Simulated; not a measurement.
Timings for Pt3H4: PBE, PBE0 and more

Pt3H4 has 7 atoms, and is taken here with a charge of +1 and with spin multiplicity 2. A run at the PBE0-D4/def2-TZVP level (144 basis functions) finished in 14 s, on 4 threads of an Arm Neoverse V1, building on an earlier run. Every run below took under a minute.

Neighbour distances: Pt–Pt 2.46 to 2.69 Å, Pt–H 1.51 to 2.05 Å. Single points, run with an electronic-structure code. Settings: def2-TZVP (144 functions); unrestricted; no search from other starts; core potential; started from an earlier run. Hardware for each run: 4 threads of an Arm Neoverse V1.

Method     Energy (hartree)  Wall time
PBE-D4     −360.30370        11 s
r²SCAN-D4  −360.31858        27 s
PBE0-D4    −360.11486        14 s

No ratio to PBE-D4 is drawn for r²SCAN-D4 or PBE0-D4, because of a start from an earlier run.

The PBE0-D4 run was launched with:
    dft run in.yaml --threads 4 --pin off --events-out ev --progress --plain --max-ram 3916MiB

Each time is the wall time of a single run on a shared host, where other jobs can slow it. The times of the program are those of a development build of December 2026. Results belong to these settings; their convergence is not shown here.
